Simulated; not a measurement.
# The cost of calculations on CH2SeZn

CH2SeZn has 5 atoms, and is taken here as neutral and with spin multiplicity 1. A run at the CCSD(T)/def2-TZVPP level (171 basis functions) took 69 s, on 2 threads of an Arm Neoverse V2.

Neighbour distances: C–Se 1.75 Å, C–H 1.09 Å. No bond of normal length joins CH2Se and Zn, which come within 3.17 Å. Single points, computed with an electronic-structure code. Hardware for each run: 2 threads of an Arm Neoverse V2.

| Method | Basis | Energy (hartree) | Correlation energy (hartree) | HOMO–LUMO gap (eV) | Dipole (D) | Wall time | Notes |
| --- | --- | --- | --- | --- | --- | --- | --- |
| BLYP-D4 | def2-TZVPP (171 functions) | −4220.35846 | – | 1.52 | – | 2.4 s |  |
| revPBE-D4 | def2-TZVPP (171 functions) | −4219.91893 | – | 1.55 | – | 2.2 s |  |
| B97M-V | def2-TZVPP (171 functions) | −4219.43538 | – | 2.05 | – | 12 s |  |
| r²SCAN-D4 | def2-TZVPP (171 functions) | −4220.17147 | – | 1.80 | 1.71 | 6.0 s | also forces |
| HSE06-D4 | def2-TZVPP (171 functions) | −4219.64517 | – | 2.75 | – | 3.6 s |  |
| LC-ωPBE | def2-TZVPP (171 functions) | −4219.61610 | – | 8.13 | – | 2.6 s |  |
| PBE0-D4 | def2-TZVPP (171 functions) | −4219.64600 | – | 3.53 | – | 3.4 s |  |
| PBE-QIDH | def2-TZVPP (171 functions) | −4219.06480 | – | – | – | 5.5 s | 19 frozen orbitals |
| MP2 | def2-QZVPP (306 functions) | −4218.01683 | −1.27909 | – | – | 23 s | 19 frozen orbitals |
| RPA@PBE | def2-TZVPP (171 functions) | −4217.89085 | −1.30348 | – | – | 7.0 s | 19 frozen orbitals |
| CCSD(T) | def2-TZVPP (171 functions) | −4217.58489 | −0.93647 | – | – | 69 s | 19 frozen orbitals |

With matching settings and hardware, PBE-QIDH/def2-TZVPP took about 2.3 times as long as BLYP-D4/def2-TZVPP, RPA@PBE/def2-TZVPP about 2.9 times and CCSD(T)/def2-TZVPP about 28 times. No ratio to BLYP-D4/def2-TZVPP is drawn for r²SCAN-D4/def2-TZVPP or MP2/def2-QZVPP, since the runs differ in settings.

The CCSD(T)/def2-TZVPP run was launched with `dft run in.yaml --threads 2 --pin off --events-out ev --progress --plain --max-ram 4352MiB`.

Each time is the wall time of a single run on a host shared with other jobs, which makes it rough. The times of the program are those of a development build of December 2026. Unless noted, its times include a search for a lower state from other starts. The results hold for the settings shown, and need not be converged.
